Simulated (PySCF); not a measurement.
# The cost of calculations on C2H4NO3S

C2H4NO3S (SMILES [H]N=CCS(=O)(=O)[O-]) has 11 atoms, and is taken here with a charge of −1 and with spin multiplicity 1. An NMR calculation at the PBE0/pcSseg-1 level (146 basis functions) took 14 s in PySCF, on 1 thread of an Intel Xeon Platinum 8375C (Ice Lake).

Neighbour distances include: S–O 1.45 to 1.46 Å, C–S 1.88 Å, C–N 1.27 Å, C–C 1.45 Å. NMR calculations, computed with PySCF 2.14.0 (with in-house routines). Settings: pcSseg-1 (146 functions); density fitting. Hardware for each run: 1 thread of an Intel Xeon Platinum 8375C (Ice Lake).

| Method | Mean C shielding (ppm) | Mean H shielding (ppm) | HOMO–LUMO gap (eV) | Wall time | Notes |
| --- | --- | --- | --- | --- | --- |
| LC-ωPBE | 67.2 | 25.91 | 11.11 | 24 s | also field gradients |
| PBE0 | 65.8 | 25.84 | 6.05 | 14 s | also field gradients |
| WP04 | 54.5 | 26.33 | 4.89 | 12 s |  |

No ratio to LC-ωPBE is drawn for PBE0 or WP04, since the runs differ in settings.

Times are wall-clock times, each measured once on a shared host, where other jobs can slow it. The results hold for the settings shown, and need not be converged.
